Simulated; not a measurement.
# What PBE and HSE06 cost for B3BiAs2

The system is a crystal of composition B3BiAs2. A run at the HSE06 level (6 atoms, 6×6×2 k mesh) finished in 56 s, on 4 threads of an Arm Neoverse V2. Every run below took under a minute.

Cell: 6 atoms, space group P3m1, edges of 3.551, 3.551 and 8.736 Å, angles of 90°, 90° and 120°, 15.90 Å³ per atom. Single points with forces, stress and bands on a path, computed with an electronic-structure code. Settings: no spin polarisation. Each one ran with 4 threads of an Arm Neoverse V2.

| Method | Basis | k mesh | Gap (eV) | Pressure (GPa) | Largest force (eV/Å) | Wall time |
| --- | --- | --- | --- | --- | --- | --- |
| PBE | PAW, 420 eV | 12×12×4 | 0.32 | 1.8 | 0.096 | 7.7 s |
| r²SCAN | PAW, 500 eV | 12×12×4 | 0.43 | 0.0 | 0.003 | 11 s |
| HSE06 | PAW, 420 eV | 6×6×2 | 1.00 | −1.5 | 0.141 | 56 s |
| PBE0 | PAW, 420 eV | 6×6×2 | 1.66 | −1.7 | 0.156 | 54 s |

No ratio to PBE is drawn for r²SCAN, HSE06 or PBE0, since the runs differ in settings.

Starting cell: 6 atoms, space group P3m1, edges of 3.569, 3.569 and 8.782 Å, angles of 90°, 90° and 120°, 16.15 Å³ per atom. Relaxation of cell and atoms, run with an electronic-structure code. Settings: plane waves to 500 eV with PAW; a 12×12×4 k mesh; no spin polarisation. r²SCAN took 44 s on 4 threads of an Arm Neoverse V2. Result: relaxed volume 15.90 Å³/atom, gap 0.43 eV.

The HSE06 run was launched with `dft run input.yaml --threads 4 --pin off --max-ram 5529MiB --backend cpu --events-out ev --progress --plain --runs-dir out`.

Times are wall-clock times, each measured once on a host shared with other jobs, which makes it rough. The program was a development build of December 2026, and later builds may differ in speed. Gaps are read on the k mesh, which can miss the band edges. The results hold for the settings shown, and need not be converged.
